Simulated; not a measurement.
# Timings for Ge3Si13: PBEsol and r²SCAN

The system is a periodic cell of composition Ge3Si13. A relaxation of the atoms and part of the cell at the r²SCAN level (32 atoms, 3×3×6 shifted k mesh) needed 8.9 min, on 8 threads of an Arm Neoverse N1. Every run below took under ten minutes.

Starting cell: 32 atoms, space group P1, edges of 10.888, 10.888 and 5.520 Å, angles of 90°, 20.45 Å³ per atom. Relaxation of the atoms and part of the cell, run with an electronic-structure code. Settings: plane waves to 500 eV with PAW; a 3×3×6 shifted k mesh; no spin polarisation. r²SCAN took 8.9 min on 8 threads of an Arm Neoverse N1. Result: relaxed volume 20.41 Å³/atom, gap 0.95 eV.

Starting cell: 32 atoms, space group P1, edges of 10.868, 10.868 and 5.509 Å, angles of 90°, 20.34 Å³ per atom. Relaxation of the atoms and part of the cell, run with an electronic-structure code. Settings: plane waves to 420 eV with PAW; a 3×3×6 shifted k mesh; no spin polarisation. PBEsol took 4.9 min on 8 threads of an Arm Neoverse N1. Result: relaxed volume 20.31 Å³/atom, gap 0.63 eV.

The r²SCAN run was launched with `dft run input.yaml --threads 8 --pin off --max-ram 12288MiB --backend cpu --events-out ev --progress --plain --runs-dir out`.

Times are wall-clock times, each measured once on a host shared with other jobs, which makes it rough. The program was a development build of December 2026, and later builds may differ in speed. Gaps are read on the k mesh, which can miss the band edges. The results hold for the settings shown, and need not be converged.
